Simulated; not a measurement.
# Timings for BSiH2F: r²SCAN, CCSD(T) and more

BSiH2F (SMILES B[Si]F) has 5 atoms, and is taken here as neutral and with spin multiplicity 1. A run at the CCSD(T)/def2-TZVPP level (132 basis functions) finished in 20 s, on 1 thread of an Intel Xeon Platinum 8259CL (Cascade Lake). Every run below took under a minute.

Neighbour distances: Si–F 1.65 Å, B–Si 1.86 Å, B–H 1.18 Å. Single points, run with an electronic-structure code. Each one ran with 1 thread of an Intel Xeon Platinum 8259CL (Cascade Lake).
- r²SCAN-D4 (def2-SVP, 56 functions; no search from other starts): 1.3 s; energy −415.04182 hartree, HOMO–LUMO gap 2.05 eV
- HF (STO-3G, 21 functions): 0.24 s; energy −409.07165 hartree

No ratio is drawn from the two times, since the runs differ in settings.

Another geometry was used too. Neighbour distances: Si–F 1.64 Å, B–Si 2.05 Å, B–H 1.20 Å. Single point, computed with an electronic-structure code. Settings: def2-TZVPP (132 functions). CCSD(T) (7 frozen orbitals) took 20 s on 1 thread of an Intel Xeon Platinum 8259CL (Cascade Lake). Result: energy −414.73895 hartree, correlation energy −0.48954 hartree.

Another geometry was used too. Neighbour distances: Si–F 1.77 Å, B–Si 1.99 Å, B–H 1.23 Å. Single point, computed with an electronic-structure code. Settings: def2-TZVPD (138 functions). PBE0 took 1.7 s on 1 thread of an Intel Xeon 6975P-C (Granite Rapids). Result: energy −415.12400 hartree.

The CCSD(T)/def2-TZVPP run was launched with `dft run input.yaml --threads 1 --pin off --max-ram 2610MiB --events-out events.jsonl --progress --plain --runs-dir runs`.

Times are wall-clock times, each measured once on a shared host, where other jobs can slow it. The times of the program are those of a development build of December 2026. Unless noted, its times include a search for a lower state from other starts. The results hold for the settings shown, and need not be converged.
